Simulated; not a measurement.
# The cost of calculations on CH3AlFO2

CH3AlFO2 has 8 atoms, and is taken here as neutral and with spin multiplicity 2. A run at the r²SCAN-D4/def2-SVP level (89 basis functions) needed 1.8 s, on 2 threads of an Intel Xeon 6975P-C (Granite Rapids).

Neighbour distances: Al–F 1.66 Å, Al–O 2.14 Å, C–O 1.14 to 1.15 Å, Al–H 1.54 to 1.64 Å. Single points, computed with an electronic-structure code. Settings: unrestricted. Each one ran with 2 threads of an Intel Xeon 6975P-C (Granite Rapids).
- r²SCAN-D4 (def2-SVP, 89 functions; no search from other starts): 1.8 s; energy −532.16692 hartree
- HF (STO-3G, 32 functions): 0.20 s; energy −523.75873 hartree

No cost ratio is given, since the runs differ in settings.

The r²SCAN-D4/def2-SVP run was launched with `dft run input.yaml --threads 2 --pin off --max-ram 4350MiB --events-out events.jsonl --progress --plain --runs-dir runs`.

Each time is the wall time of a single run on a host shared with other jobs, which makes it rough. The program was a development build of December 2026, and later builds may differ in speed. Unless noted, its times include a search for a lower state from other starts. The results hold for the settings shown, and need not be converged.
